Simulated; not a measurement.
# The cost of calculations on MoO

MoO has 2 atoms, and is taken here as neutral and with spin multiplicity 3, which need not be its ground state. A run at the CCSDT(Q)/def2-SVP level (45 basis functions) finished in 73 s, on 1 thread of an Arm Neoverse V1. Every run below took under five minutes.

Neighbour distances: Mo–O 1.62 Å. Single points, run with an electronic-structure code. Settings: def2-SVP (45 functions); core potential. Each one ran with 1 thread of an Arm Neoverse V1.

| Method | Energy (hartree) | Correlation energy (hartree) | Dipole (D) | Wall time | Notes |
| --- | --- | --- | --- | --- | --- |
| PBE | −143.23187 | – | – | 24 s | unrestricted |
| revPBE | −143.31886 | – | – | 22 s | unrestricted |
| B97M-V | −143.24340 | – | – | 2.1 min | unrestricted |
| r²SCAN | −143.27296 | – | 2.18 | 36 s | unrestricted; also forces |
| HF | −142.25349 | – | – | 2.8 s | unrestricted |
| B3LYP | −143.29622 | – | – | 14 s | unrestricted |
| PBE0 | −143.17699 | – | 2.29 | 14 s | unrestricted; also forces |
| ωB97M-V | −143.15582 | – | 1.75 | 23 s | unrestricted; also forces |
| B2PLYP | −143.03052 | – | – | 21 s | 5 frozen orbitals; unrestricted |
| MP2 | −142.74025 | −0.48676 | – | 3.6 s | 1 frozen orbital; unrestricted; also forces |
| RPA@PBE | −142.72408 | −0.51735 | – | 17 s | 5 frozen orbitals; unrestricted |
| CCSD(T) | −142.74491 | −0.50739 | – | 4.0 s | no frozen orbitals; restricted open-shell |
| CCSDT(Q) | −142.60611 | −0.37692 | – | 73 s | 5 frozen orbitals; restricted open-shell |

No ratio to PBE is drawn for the higher levels, because of different settings or searches for a lower state. Some correlated runs don't start from the lowest Hartree–Fock determinant. ⟨S²⟩ of the unrestricted determinant reaches 2.86, against 2.00 for a pure spin state. The T1 diagnostic reaches 0.051, so coupled cluster is less dependable here than usual.

The CCSDT(Q) run was launched with `dft run in.yaml --threads 1 --pin off --events-out ev --progress --plain --max-ram 2393MiB`.

Times are wall-clock times, each measured once on a shared host, where other jobs can slow it. The times of the program are those of a development build of December 2026. Unless noted, its times include a search for a lower state from other starts. Results belong to these settings; their convergence is not shown here.
